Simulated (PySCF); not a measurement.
# Timings for GePH4Br: PBE, B3LYP and more

GePH4Br (SMILES [PH2][GeH2][Br]) has 7 atoms, and is taken here as neutral and with spin multiplicity 1. An NMR calculation at the B3LYP/pcSseg-2 level (225 basis functions) took 23 s in PySCF, on 1 thread of an Arm Neoverse V1. Every run below took under a minute.

Neighbour distances: Ge–Br 2.31 Å, Ge–P 2.32 Å, Ge–H 1.54 Å, P–H 1.43 Å. NMR calculations, computed with PySCF 2.14.0 (with in-house routines). Settings: pcSseg-2 (225 functions); density fitting. Each run used 1 thread of an Arm Neoverse V1.
- BLYP: 30 s; mean H shielding 27.30 ppm, HOMO–LUMO gap 4.87 eV
- PBE: 29 s; mean H shielding 27.07 ppm, HOMO–LUMO gap 4.96 eV
- B3LYP: 23 s; mean H shielding 27.45 ppm, HOMO–LUMO gap 6.47 eV
- PBE0: 23 s; mean H shielding 27.31 ppm, HOMO–LUMO gap 6.96 eV
- mPW1PW91: 24 s; mean H shielding 27.37 ppm, HOMO–LUMO gap 6.97 eV

With matching settings and hardware, PBE0 took about 0.79 times as long as PBE. A ratio under one can come from fewer iterations or a quieter host.

Each time is the wall time of a single run on a host shared with other jobs, which makes it rough. The results hold for the settings shown, and need not be converged.
